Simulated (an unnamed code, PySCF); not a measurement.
# C2H8GeO4 at 11 levels of theory: results, times and hardware

C2H8GeO4 has 15 atoms, and is taken here as neutral and with spin multiplicity 1.

Neighbour distances include: Ge–O 1.75 to 1.76 Å, C–O 1.42 Å, C–C 1.51 Å, O–H 0.96 Å. Single points, run with the unnamed code. Settings: def2-TZVPP. Hardware for each run: 8 threads of an Intel Xeon 6975P-C (Granite Rapids).

| Method | Energy (hartree) | Dipole (D) | Wall time | Notes |
| --- | --- | --- | --- | --- |
| LDA | −2453.15409 | 0.73 | 1.5 s | also forces |
| PBE-D4 | −2458.47558 | 0.68 | 1.8 s | also forces |
| B97M-V | −2458.73015 | 0.68 | 5.9 s | also forces |
| r²SCAN-D4 | −2459.01188 | 0.73 | 3.1 s | also forces |
| B3LYP-D4 | −2459.27673 | 0.74 | 4.5 s | also forces |
| PBE0-D4 | −2458.53936 | 0.74 | 4.2 s | also forces |
| ωB97M-V | −2458.96557 | 0.74 | 8.1 s | also forces |
| B2PLYP | −2458.58022 | – | 5.2 s |  |
| MP2 | −2457.06181 | – | 3.8 s |  |
| CCSD(T) | −2457.14339 | – | 5.9 min |  |

On like hardware and at like settings, r²SCAN-D4 took about 1.7 times as long as PBE-D4, and ωB97M-V about 4.5 times. No ratio to PBE-D4 is drawn for B2PLYP, MP2 or CCSD(T), since the runs differ in settings.

Neighbour distances include: Ge–O 1.75 to 1.76 Å, C–O 1.42 Å, C–C 1.51 Å, O–H 0.96 Å. Single points, computed with PySCF 2.14.0. Settings: def2-TZVPP (346 functions); density fitting. Hardware for each run: 4 threads of an Intel Xeon Platinum 8488C (Sapphire Rapids).

| Method | Energy (hartree) | HOMO–LUMO gap (eV) | Dipole (D) | Notes |
| --- | --- | --- | --- | --- |
| PBE-D4 | −2458.47576 | 5.48 | 0.69 |  |
| r²SCAN-D4 | −2459.01200 | 6.32 | 0.73 |  |
| ωB97M-V | −2458.96574 | 12.20 | 0.75 |  |
| PBE-QIDH | −2458.11095 | – | – | 20 frozen orbitals |

The PBE-QIDH run was launched with `python input.py`.

Each time is the wall time of a single run on a host shared with other jobs, which makes it rough. The unnamed code was a development build of December 2026, and later builds may differ in speed. Unless noted, its times include a search for a lower state from other starts. The results hold for the settings shown, and need not be converged.
